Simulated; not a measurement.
# How long does CCSD(T) take for GaGeSiH6?

GaGeSiH6 has 9 atoms, and is taken here with a charge of +1 and with spin multiplicity 1. A run at the CCSD(T)/def2-SVP level (112 basis functions) finished in 11 s, on 1 thread of an Intel Xeon 6975P-C (Granite Rapids). Every run below took under a minute.

Neighbour distances: Ge–Si 2.40 Å, Ge–H 1.54 to 1.61 Å, Si–H 1.48 to 1.53 Å. No bond of normal length joins Ga and GeSiH6, which come within 2.19 Å. Single points, run with an electronic-structure code. Each one ran with 1 thread of an Intel Xeon 6975P-C (Granite Rapids).

| Method | Basis | Energy (hartree) | Correlation energy (hartree) | HOMO–LUMO gap (eV) | Wall time | Notes |
| --- | --- | --- | --- | --- | --- | --- |
| PBE0 | def2-TZVPD (205 functions) | −4294.06287 | – | 5.60 | 9.3 s | also forces |
| MP2 | def2-TZVPP (222 functions) | −4291.40020 | −0.58136 | – | 6.9 s | 23 frozen orbitals |
| CCSD(T) | def2-SVP (112 functions) | −4290.77369 | −0.57483 | – | 11 s | 23 frozen orbitals |

No ratio to PBE0/def2-TZVPD is drawn for MP2/def2-TZVPP or CCSD(T)/def2-SVP, since the runs differ in settings.

Another geometry was used too. Neighbour distances: Ge–Si 2.37 Å, Ge–H 1.50 to 1.58 Å, Si–H 1.45 to 1.50 Å. No bond of normal length joins Ga and GeSiH6, which come within 2.52 Å. Single point, run with an electronic-structure code. Settings: def2-SVP (112 functions); no search from other starts. r²SCAN-D4 took 2.0 s on 1 thread of an Intel Xeon 6975P-C (Granite Rapids). Result: energy −4294.03603 hartree, HOMO–LUMO gap 3.99 eV.

The CCSD(T)/def2-SVP run was launched with `dft run input.yaml --threads 1 --pin off --max-ram 2610MiB --events-out events.jsonl --progress --plain --runs-dir runs`.

Times are wall-clock times, each measured once on a shared host, where other jobs can slow it. The times of the program are those of a development build of December 2026. Unless noted, its times include a search for a lower state from other starts. Results belong to these settings; their convergence is not shown here.
